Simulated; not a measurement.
Timings for CHFGa: PBE, CCSDT(Q) and more

CHFGa has 4 atoms, and is taken here as neutral and with spin multiplicity 2. A run at the CCSDT(Q)/cc-pVDZ level (60 basis functions) needed 3.4 min, on 1 thread of an Arm Neoverse V1.

Neighbour distances: Ga–F 1.75 Å, Ga–C 1.93 Å, Ga–H 1.55 Å. Single points, computed with an electronic-structure code.

Method    Basis                    Energy (hartree)  Correlation energy (hartree)  Wall time  Hardware                                            Notes
PBE       cc-pVDZ (60 functions)   −2062.75130       –                             18 s       1 thread, Arm Neoverse V1                           unrestricted
r²SCAN    cc-pVDZ (60 functions)   −2063.12270       –                             32 s       1 thread, Arm Neoverse V1                           unrestricted
HF        cc-pVDZ (60 functions)   −2060.98325       –                             7.0 s      1 thread, Arm Neoverse V1                           unrestricted
B3LYP     cc-pVDZ (60 functions)   −2063.24539       –                             11 s       1 thread, Arm Neoverse V1                           unrestricted
PBE0      cc-pVDZ (60 functions)   −2062.79759       –                             11 s       1 thread, Arm Neoverse V1                           unrestricted
ωB97M-V   cc-pVDZ (60 functions)   −2063.04722       –                             43 s       1 thread, Arm Neoverse V1                           unrestricted
B2PLYP    cc-pVDZ (60 functions)   −2062.66533       –                             13 s       1 thread, Arm Neoverse V1                           16 frozen orbitals; unrestricted
MP2       cc-pVDZ (60 functions)   −2061.28546       −0.32238                      3.5 s      1 thread, Arm Neoverse V1                           16 frozen orbitals; restricted open-shell
RPA@PBE   cc-pVDZ (60 functions)   −2061.47188       −0.54177                      23 s       1 thread, Arm Neoverse V1                           16 frozen orbitals; unrestricted
CCSD(T)   cc-pVTZ (117 functions)  −2061.54798       −0.44740                      27 s       1 × NVIDIA H100 + 2 threads, AMD EPYC 7R13 (Zen 3)  16 frozen orbitals; unrestricted; also forces
CCSDT(Q)  cc-pVDZ (60 functions)   −2061.32806       −0.36498                      3.4 min    1 thread, Arm Neoverse V1                           16 frozen orbitals; restricted open-shell

No ratio to PBE/cc-pVDZ is drawn for the higher levels, because of different hardware or settings or searches for a lower state. ⟨S²⟩ of the unrestricted determinant reaches 1.52, against 0.75 for a pure spin state.

The CCSDT(Q)/cc-pVDZ run was launched with:
    dft run in.yaml --threads 1 --pin off --events-out ev --progress --plain --max-ram 2393MiB

Each time is the wall time of a single run on a shared host, where other jobs can slow it. Other jobs may have used the GPU too. The program was a development build of December 2026, and later builds may differ in speed. Unless noted, its times include a search for a lower state from other starts. Results belong to these settings; their convergence is not shown here.
